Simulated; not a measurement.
Timings for Ta4Si2: PBE, CCSD(T) and more

Ta4Si2 has 6 atoms, and is taken here as neutral and with spin multiplicity 1. A run at the CCSD(T)/def2-SVP level (164 basis functions) finished in 2.3 min, on 4 threads of an Intel Xeon Platinum 8488C (Sapphire Rapids), building on an earlier run.

Neighbour distances: Ta–Ta 2.55 to 4.03 Å, Ta–Si 2.45 to 2.61 Å. Single points, run with an electronic-structure code. Settings: no search from other starts; core potential; started from an earlier run. Each one ran with 4 threads of an Intel Xeon Platinum 8488C (Sapphire Rapids).

Method      Basis                      Energy (hartree)  Correlation energy (hartree)  HOMO–LUMO gap (eV)  Dipole (D)  Wall time  Notes
PBE-D4      def2-TZVP (234 functions)  −806.85756        –                             0.43                –           3.3 s
r²SCAN-D4   def2-TZVP (234 functions)  −807.02056        –                             0.63                –           7.5 s
PBE0-D4     def2-TZVP (234 functions)  −806.66455        –                             1.76                –           6.0 s
r²SCANh-D4  def2-TZVP (234 functions)  −806.91582        –                             1.13                –           9.0 s
ωB97M-V     def2-TZVP (234 functions)  −806.47105        –                             5.03                1.33        65 s       also forces
MP2         def2-TZVP (234 functions)  −805.05760        −1.98672                      –                   –           19 s       10 frozen orbitals
RPA@PBE     def2-TZVP (234 functions)  −805.40129        −2.46059                      –                   –           23 s       10 frozen orbitals
CCSD(T)     def2-SVP (164 functions)   −804.35958        −1.55770                      –                   –           2.3 min    10 frozen orbitals

No ratio to PBE-D4/def2-TZVP is drawn for the higher levels, because of different settings or a start from an earlier run. The T1 diagnostic reaches 0.065, so coupled cluster is less dependable here than usual.

The CCSD(T)/def2-SVP run was launched with:
    dft run in.yaml --threads 4 --pin off --events-out ev --progress --plain --max-ram 4787MiB

Each time is the wall time of a single run on a host shared with other jobs, which makes it rough. The times of the program are those of a development build of December 2026. Results belong to these settings; their convergence is not shown here.
